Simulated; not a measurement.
# C4H2FN3 at 3 levels of theory: results, times and hardware

C4H2FN3 (SMILES C#Cc1[nH]nnc1F) has 10 atoms, and is taken here as neutral and with spin multiplicity 1. A run at the CCSD(T)/def2-SVP level (122 basis functions) took 52 s, on 2 threads of an Intel Xeon at 2.5 GHz (Skylake/Cascade Lake).

Neighbour distances include: C–F 1.31 Å, N–N 1.30 to 1.33 Å, C–N 1.34 to 1.37 Å, C–C 1.21 to 1.41 Å. Single points, run with an electronic-structure code. Each run used 2 threads of an Intel Xeon at 2.5 GHz (Skylake/Cascade Lake).
- MP2 (def2-TZVPP, 276 functions; 8 frozen orbitals): 28 s; energy −416.90139 hartree, correlation energy −1.45386 hartree
- CCSD(T) (def2-SVP, 122 functions; 8 frozen orbitals): 52 s; energy −416.19950 hartree, correlation energy −1.24132 hartree

No cost ratio is given, since the runs differ in settings.

Another geometry was used too. Neighbour distances include: C–F 1.32 Å, N–N 1.28 to 1.33 Å, C–N 1.34 to 1.36 Å, C–C 1.20 to 1.40 Å. Single point, computed with an electronic-structure code. Settings: def2-SVP (122 functions); no search from other starts. r²SCAN-D4 took 3.3 s on 2 threads of an Intel Xeon at 2.5 GHz (Skylake/Cascade Lake). Result: energy −417.07539 hartree, HOMO–LUMO gap 4.40 eV.

The CCSD(T)/def2-SVP run was launched with `dft run input.yaml --threads 2 --pin off --max-ram 5220MiB --events-out events.jsonl --progress --plain --runs-dir runs`.

Each time is the wall time of a single run on a host shared with other jobs, which makes it rough. The times of the program are those of a development build of December 2026. Unless noted, its times include a search for a lower state from other starts. Results belong to these settings; their convergence is not shown here.
